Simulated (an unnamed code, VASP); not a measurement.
How long does r²SCAN take for PtGeBr6?

The system is a periodic cell of composition PtGeBr6. A relaxation of cell and atoms at the r²SCAN+rVV10 level (8 atoms, 4×4×4 k mesh) needed 3.1 h in VASP, with 1 MPI rank on an AMD EPYC (Zen 5).

Starting cell: 8 atoms, edges of 5.250, 5.250 and 9.644 Å, angles of 90°, 90° and 90.3°, 33.22 Å³ per atom. Relaxation of cell and atoms, computed with VASP 6.6.1. Settings: plane waves to 550 eV with PAW (Br, Ge_d, Pt); a 4×4×4 k mesh; no spin polarisation. r²SCAN+rVV10 took 3.1 h with 1 MPI rank on an AMD EPYC (Zen 5). Result: relaxed volume 33.70 Å³/atom, no gap.

The time of r²SCAN+rVV10 includes a first relaxation with PBE, which took 38 min.

Starting cell: 8 atoms, edges of 5.077, 5.077 and 9.615 Å, angles of 90°, 90° and 89.5°, 30.98 Å³ per atom. Relaxation of cell and atoms, run with the unnamed code. Further output: fields on a grid. Settings: plane waves to 420 eV with PAW; a 4×4×2 k mesh; no spin polarisation; PBEsol. Result: relaxed volume 33.22 Å³/atom, no gap.

Each step of the r²SCAN+rVV10 run was launched with:
    mpirun -np 1 vasp_std > vasp.out

Times are wall-clock times, each measured once on a shared host, where other jobs can slow it. Results belong to these settings; their convergence is not shown here.
